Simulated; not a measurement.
# How long does r²SCAN take for BSi2H4Cl?

BSi2H4Cl (SMILES [BH3-][Si+]=[SiH]Cl) has 8 atoms, and is taken here as neutral and with spin multiplicity 1. A run at the r²SCAN-D4/def2-SVP level (88 basis functions) took 1.4 s, on 1 thread of an Intel Xeon 6975P-C (Granite Rapids). Every run below took under ten seconds.

Neighbour distances include: Si–Cl 2.10 Å, Si–Si 2.22 Å, B–Si 2.01 Å, Si–H 1.48 Å. Single points, run with an electronic-structure code. Each one ran with 1 thread of an Intel Xeon 6975P-C (Granite Rapids).

| Method | Basis | Energy (hartree) | HOMO–LUMO gap (eV) | Wall time | Notes |
| --- | --- | --- | --- | --- | --- |
| r²SCAN-D4 | def2-SVP (88 functions) | −1065.90210 | 1.35 | 1.4 s | no search from other starts |
| HF | STO-3G (36 functions) | −1052.37118 | – | 0.16 s |  |

No cost ratio is given, since the runs differ in settings.

The r²SCAN-D4/def2-SVP run was launched with `dft run input.yaml --threads 1 --pin off --max-ram 2610MiB --events-out events.jsonl --progress --plain --runs-dir runs`.

Each time is the wall time of a single run on a host shared with other jobs, which makes it rough. The program was a development build of December 2026, and later builds may differ in speed. Unless noted, its times include a search for a lower state from other starts. Results belong to these settings; their convergence is not shown here.
